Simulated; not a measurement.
# MnPb3: results and run times by method

The system is a crystal of composition MnPb3. A run at the r²SCAN level (4 atoms, 10×10×10 k mesh) took 39 s, on 1 thread of an Arm Neoverse V1. Every run below took under five minutes.

Cell: 4 atoms, space group Pm-3m, edges of 4.806 Å, angles of 90°, 27.75 Å³ per atom. Single points with forces and stress, run with an electronic-structure code. Settings: a 10×10×10 k mesh; no spin polarisation. Each run used 1 thread of an Arm Neoverse V1.
- PBE (plane waves to 420 eV with PAW): 13 s; no gap, pressure −3.8 GPa
- r²SCAN (plane waves to 500 eV with PAW): 39 s; no gap, pressure −5.3 GPa

No cost ratio is given, since the runs differ in settings.

Starting cell: 4 atoms, space group Pm-3m, edges of 4.709 Å, angles of 90°, 26.11 Å³ per atom. Relaxation of cell and atoms, run with an electronic-structure code. Further output: populations. Settings: plane waves to 500 eV with PAW; a 10×10×10 k mesh; spin-polarised. r²SCAN took 1.8 min on 1 thread of an AMD EPYC 9R45 (Zen 5). Result: relaxed volume 27.47 Å³/atom, no gap, net moment 4.56 μB.

The r²SCAN (single point) run was launched with `dft run input.yaml --threads 1 --pin off --max-ram 2560MiB --backend cpu --events-out ev --progress --plain --runs-dir out`.

Each time is the wall time of a single run on a host shared with other jobs, which makes it rough. The times of the program are those of a development build of December 2026. With spin, its times can include a search for a lower state. Some runs may not have reached the lowest state. The results hold for the settings shown, and need not be converged.
